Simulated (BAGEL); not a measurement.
# What HF and B3LYP cost for C3H2Cl

C3H2Cl has 6 atoms, and is taken here with a charge of +1 and with spin multiplicity 1. A run at the B3LYP/aug-cc-pVDZ level (114 basis functions) finished in 17 s in BAGEL, on 1 thread of an Arm Neoverse V2. Every run below took under a minute.

Neighbour distances: C–Cl 1.79 Å, C–C 1.20 to 1.46 Å, C–H 1.09 Å. Single points, computed with BAGEL 1.2.2. Settings: aug-cc-pVDZ (114 functions); density fitting with qzvpp-jkfit. Hardware for each run: 1 thread of an Arm Neoverse V2.
- HF: 2.6 s; energy −573.60016 hartree, HOMO–LUMO gap 5.74 eV
- B3LYP: 17 s; energy −575.11129 hartree, HOMO–LUMO gap 1.03 eV
- PBE0: 17 s; energy −574.79427 hartree, HOMO–LUMO gap 1.40 eV

No ratio to HF is drawn for B3LYP or PBE0, because of a very short run.

The B3LYP run was launched with `BAGEL_NUM_THREADS=1 BAGEL job.json > job.out`.

Times are wall-clock times, each measured once on a host shared with other jobs, which makes it rough. The results hold for the settings shown, and need not be converged.
